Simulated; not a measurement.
# How long does r²SCAN take for C4H4N2OS?

C4H4N2OS (SMILES C=COc1cnsn1) has 12 atoms, and is taken here as neutral and with spin multiplicity 1. A run at the r²SCAN-D4/def2-SVP level (136 basis functions) finished in 1.9 s, on 4 threads of an Arm Neoverse V1. Every run below took under ten seconds.

Neighbour distances include: N–S 1.62 to 1.63 Å, C–O 1.33 to 1.37 Å, C–N 1.30 to 1.32 Å, C–C 1.32 to 1.43 Å. Single points, run with an electronic-structure code. Hardware for each run: 4 threads of an Arm Neoverse V1.

| Method | Basis | Energy (hartree) | Wall time | Notes |
| --- | --- | --- | --- | --- |
| r²SCAN-D4 | def2-SVP (136 functions) | −737.10484 | 1.9 s | no search from other starts |
| HF | STO-3G (48 functions) | −726.36205 | 0.20 s |  |

No cost ratio is given, since the runs differ in settings.

The r²SCAN-D4/def2-SVP run was launched with `dft run input.yaml --threads 4 --pin off --max-ram 7830MiB --events-out events.jsonl --progress --plain --runs-dir runs`.

Times are wall-clock times, each measured once on a host shared with other jobs, which makes it rough. The program was a development build of December 2026, and later builds may differ in speed. Unless noted, its times include a search for a lower state from other starts. Results belong to these settings; their convergence is not shown here.
